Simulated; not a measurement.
# Timings for Cu3H: PBE, RPA@PBE and more

Cu3H has 4 atoms, and is taken here as neutral and with spin multiplicity 5, which need not be its ground state. A run at the RPA@PBE/def2-TZVP level (141 basis functions) took 7.5 s, on 4 threads of an Arm Neoverse V1, building on an earlier run. Every run below took under a minute.

Neighbour distances: Cu–Cu 2.38 to 2.39 Å, Cu–H 1.85 Å. Single points, run with an electronic-structure code. Settings: def2-TZVP (141 functions); unrestricted; no search from other starts; started from an earlier run. Each one ran with 4 threads of an Arm Neoverse V1.

| Method | Energy (hartree) | Correlation energy (hartree) | Wall time | Notes |
| --- | --- | --- | --- | --- |
| PBE-D4 | −4921.33989 | – | 3.3 s |  |
| r²SCAN-D4 | −4922.02733 | – | 10 s |  |
| HF | −4917.28139 | – | 8.5 s |  |
| B3LYP-D4 | −4922.19004 | – | 7.0 s |  |
| CAM-B3LYP-D4 | −4922.32609 | – | 10 s |  |
| PBE0-D4 | −4921.29863 | – | 8.5 s |  |
| RPA@PBE | −4918.74182 | −1.70622 | 7.5 s | 27 frozen orbitals |

No ratio to PBE-D4 is drawn for the higher levels, because of a start from an earlier run.

The RPA@PBE run was launched with `dft run in.yaml --threads 4 --pin off --events-out ev --progress --plain --max-ram 3916MiB`.

Each time is the wall time of a single run on a host shared with other jobs, which makes it rough. The times of the program are those of a development build of December 2026. The results hold for the settings shown, and need not be converged.
